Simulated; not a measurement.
# MnPd2Si2: results and run times by method

The system is a crystal of composition MnPd2Si2. A relaxation of cell and atoms at the r²SCAN level (5 atoms, 8×8×8 k mesh) finished in 8.0 min, on 1 thread of an Arm Neoverse V1. Every run below took under ten minutes.

Starting cell: 5 atoms, space group I4/mmm, edges of 5.521 Å, angles of 136.7°, 136.7° and 62.9°, 15.62 Å³ per atom. Relaxation of cell and atoms, computed with an electronic-structure code. Further output: populations. Settings: plane waves to 500 eV with PAW; an 8×8×8 k mesh; spin-polarised. r²SCAN took 8.0 min on 1 thread of an Arm Neoverse V1. Result: relaxed volume 15.73 Å³/atom, no gap, net moment 4.11 μB.

Starting cell: 5 atoms, space group I4/mmm, edges of 5.727 Å, angles of 140.3°, 140.3° and 57.4°, 15.22 Å³ per atom. Relaxation of cell and atoms, run with an electronic-structure code. Further output: populations. Settings: plane waves to 420 eV with PAW; a 14×14×14 k mesh; spin-polarised. PBEsol took 5.8 min on 1 thread of an Arm Neoverse V2. Result: relaxed volume 15.26 Å³/atom, no gap, net moment 3.85 μB.

The r²SCAN run was launched with `dft run input.yaml --threads 1 --pin off --max-ram 2560MiB --backend cpu --events-out ev --progress --plain --runs-dir out`.

Times are wall-clock times, each measured once on a shared host, where other jobs can slow it. The times of the program are those of a development build of December 2026. With spin, its times can include a search for a lower state. Some runs may not have reached the lowest state. The results hold for the settings shown, and need not be converged.
